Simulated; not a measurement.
Timings for BSiN: PBE, CCSDT(Q) and more

BSiN has 3 atoms, and is taken here with a charge of +1 and with spin multiplicity 2. A run at the CCSDT(Q)/cc-pVTZ level (94 basis functions) needed 45 s, on one NVIDIA H100 GPU and 2 threads of an AMD EPYC 7R13 (Zen 3). Every run below took under a minute.

Neighbour distances: Si–N 1.67 Å, B–N 1.27 Å. Single points, computed with an electronic-structure code.

Method    Basis                       Energy (hartree)  Correlation energy (hartree)  Wall time  Hardware                                             Notes
PBE       cc-pVTZ (94 functions)      −368.51118        –                             8.5 s      1 × NVIDIA H100 + 2 threads, AMD EPYC 7R13 (Zen 3)   unrestricted
B97M-V    cc-pVTZ (94 functions)      −368.69057        –                             12 s       1 × NVIDIA H100 + 2 threads, AMD EPYC 7R13 (Zen 3)   unrestricted
r²SCAN    cc-pVTZ (94 functions)      −368.68772        –                             12 s       1 × NVIDIA H100 + 2 threads, AMD EPYC 7R13 (Zen 3)   unrestricted
HF        cc-pVTZ (94 functions)      −367.79858        –                             2.2 s      1 thread, AMD EPYC 7R13 (Zen 3)                      unrestricted
B3LYP     cc-pVTZ (94 functions)      −368.78673        –                             13 s       1 × NVIDIA H100 + 2 threads, AMD EPYC 7R13 (Zen 3)   unrestricted
PBE0      cc-pVTZ (94 functions)      −368.53792        –                             11 s       1 × NVIDIA H100 + 2 threads, AMD EPYC 7R13 (Zen 3)   unrestricted
ωB97M-V   cc-pVTZ (94 functions)      −368.73012        –                             16 s       1 × NVIDIA H100 + 2 threads, AMD EPYC 7R13 (Zen 3)   unrestricted
B2PLYP    cc-pVTZ (94 functions)      −368.58701        –                             14 s       1 × NVIDIA H100 + 2 threads, AMD EPYC 7R13 (Zen 3)   7 frozen orbitals; unrestricted
MP2       def2-SVP (46 functions)     −367.85977        −0.25655                      1.8 s      1 thread, Intel Xeon Platinum 8259CL (Cascade Lake)  7 frozen orbitals; restricted open-shell; also forces
RPA@PBE   cc-pVTZ (94 functions)      −368.30748        −0.53784                      14 s       1 × NVIDIA H100 + 2 threads, AMD EPYC 7R13 (Zen 3)   7 frozen orbitals; unrestricted
CCSD(T)   cc-pVTZ (94 functions)      −368.14430        −0.34571                      14 s       1 × NVIDIA H100 + 2 threads, AMD EPYC 7R13 (Zen 3)   7 frozen orbitals; unrestricted
CCSD(T)   def2-QZVPP (184 functions)  −368.17455        −0.36513                      21 s       4 threads, Arm Neoverse V1                           7 frozen orbitals; unrestricted
CCSDT(Q)  cc-pVTZ (94 functions)      −368.14626        −0.34768                      45 s       1 × NVIDIA H100 + 2 threads, AMD EPYC 7R13 (Zen 3)   7 frozen orbitals; unrestricted

No ratio to PBE/cc-pVTZ is drawn for the higher levels, because of different hardware or settings or searches for a lower state. CCSDT(Q)/cc-pVTZ lies 1.96 millihartree below CCSD(T)/cc-pVTZ.

The CCSDT(Q)/cc-pVTZ run was launched with:
    dft run in.yaml --threads 2 --pin off --events-out ev --progress --plain --max-ram 24576MiB --backend cuda --devices 0, --max-vram 18GiB

Each time is the wall time of a single run on a host shared with other jobs, which makes it rough. Other jobs may have used the GPU too. The times of the program are those of a development build of December 2026. Unless noted, its times include a search for a lower state from other starts. The results hold for the settings shown, and need not be converged.
